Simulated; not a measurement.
# How long does PBE0 take for NiCd5Se4Cl4?

NiCd5Se4Cl4 has 14 atoms, and is taken here with a charge of +1 and with spin multiplicity 4, which need not be its ground state. A run at the PBE0-D4/def2-TZVP level (585 basis functions) took 33 s, on one NVIDIA H100 GPU and 2 threads of an AMD EPYC 7R13 (Zen 3). Every run below took under a minute.

Neighbour distances include: Cd–Cd 3.15 to 3.32 Å, Cd–Se 2.53 to 2.70 Å, Ni–Cd 3.04 Å, Cd–Cl 2.34 to 2.93 Å. Single points, run with an electronic-structure code. Settings: def2-TZVP (585 functions); unrestricted; no search from other starts; density fitting; core potential. Each one ran with one NVIDIA H100 GPU and 2 threads of an AMD EPYC 7R13 (Zen 3).
- PBE-D4 (started from an earlier run): 23 s; energy −13792.18943 hartree
- r²SCAN-D4 (started from an earlier run): 21 s; energy −13794.69180 hartree
- PBE0-D4: 33 s; energy −13792.56229 hartree

No ratio to PBE-D4 is drawn for r²SCAN-D4 or PBE0-D4, because of different settings or a start from an earlier run. A busy host probably lengthened the run of PBE-D4.

The PBE0-D4 run was launched with `dft run in.yaml --threads 2 --pin off --events-out ev --progress --plain --max-ram 32768MiB --backend cuda --devices 0, --max-vram 18GiB`.

Times are wall-clock times, each measured once on a shared host, where other jobs can slow it. Other jobs may have used the GPU too. The program was a development build of December 2026, and later builds may differ in speed. The results hold for the settings shown, and need not be converged.
